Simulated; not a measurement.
# The cost of calculations on Sc2SiF2

The system is a crystal of composition Sc2SiF2. A run at the r²SCAN level (5 atoms, 12×12×6 k mesh) needed 26 s, on 1 thread of an Arm Neoverse V2. Every run below took under five minutes.

Cell: 5 atoms, space group P-3m1, edges of 3.750, 3.750 and 6.378 Å, angles of 90°, 90° and 120°, 15.53 Å³ per atom. Single points with forces and stress, run with an electronic-structure code. Settings: a 12×12×6 k mesh; no spin polarisation. Each run used 1 thread of an Arm Neoverse V2.

| Method | Basis | Gap (eV) | Pressure (GPa) | Largest force (eV/Å) | Wall time | Notes |
| --- | --- | --- | --- | --- | --- | --- |
| PBE | PAW, 420 eV | none | 0.0 | 0.002 | 69 s | also bands on a path, DOS, Bader charges, populations and fields on a grid |
| r²SCAN | PAW, 500 eV | none | −1.7 | 0.135 | 26 s |  |

No cost ratio is given, since the runs differ in settings.

The r²SCAN run was launched with `dft run input.yaml --threads 1 --pin off --max-ram 2560MiB --backend cpu --events-out ev --progress --plain --runs-dir out`.

Times are wall-clock times, each measured once on a shared host, where other jobs can slow it. The times of the program are those of a development build of December 2026. Results belong to these settings; their convergence is not shown here.
